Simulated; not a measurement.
CH4OSSi at 2 levels of theory: results, times and hardware

CH4OSSi (SMILES CS[SiH]=O) has 8 atoms, and is taken here as neutral and with spin multiplicity 1. A run at the r²SCAN-D4/def2-SVP level (84 basis functions) needed 1.9 s, on 2 threads of an Intel Xeon at 2.5 GHz (Skylake/Cascade Lake). Every run below took under ten seconds.

Neighbour distances include: Si–S 2.13 Å, C–S 1.82 Å, Si–O 1.51 Å, Si–H 1.44 Å. Single points, computed with an electronic-structure code. Hardware for each run: 2 threads of an Intel Xeon at 2.5 GHz (Skylake/Cascade Lake).

Method     Basis                    Energy (hartree)  Wall time  Notes
r²SCAN-D4  def2-SVP (84 functions)  −803.02456        1.9 s      no search from other starts
HF         STO-3G (32 functions)    −792.30011        0.34 s

No ratio is drawn from the two times, since the runs differ in settings.

The r²SCAN-D4/def2-SVP run was launched with:
    dft run input.yaml --threads 2 --pin off --max-ram 4350MiB --events-out events.jsonl --progress --plain --runs-dir runs

Times are wall-clock times, each measured once on a shared host, where other jobs can slow it. The times of the program are those of a development build of December 2026. Unless noted, its times include a search for a lower state from other starts. Results belong to these settings; their convergence is not shown here.
